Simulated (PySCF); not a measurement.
What mPW1PW91 and PBE0 cost for C6H16N3P

C6H16N3P (SMILES CN(C)P(N)N1CCCC1) has 26 atoms, and is taken here as neutral and with spin multiplicity 1. An NMR calculation at the PBE0/pcSseg-1 level (257 basis functions) took 1.9 min in PySCF, on 1 thread of an Arm Neoverse N1. Every run below took under five minutes.

Neighbour distances include: P–N 1.71 to 1.75 Å, C–N 1.44 to 1.46 Å, C–C 1.54 Å, N–H 1.01 to 1.02 Å. NMR calculations, computed with PySCF 2.14.0 (with in-house routines). Settings: pcSseg-1 (257 functions); density fitting. Each run used 1 thread of an Arm Neoverse N1.

Method    Mean C shielding (ppm)  Mean H shielding (ppm)  HOMO–LUMO gap (eV)  Wall time  Notes
PBE0      147.9                   28.97                   7.02                1.9 min    continuum solvent, methanol
mPW1PW91  146.6                   29.11                   6.82                1.7 min

No cost ratio is given, since the runs differ in settings.

Each time is the wall time of a single run on a host shared with other jobs, which makes it rough. Results belong to these settings; their convergence is not shown here.
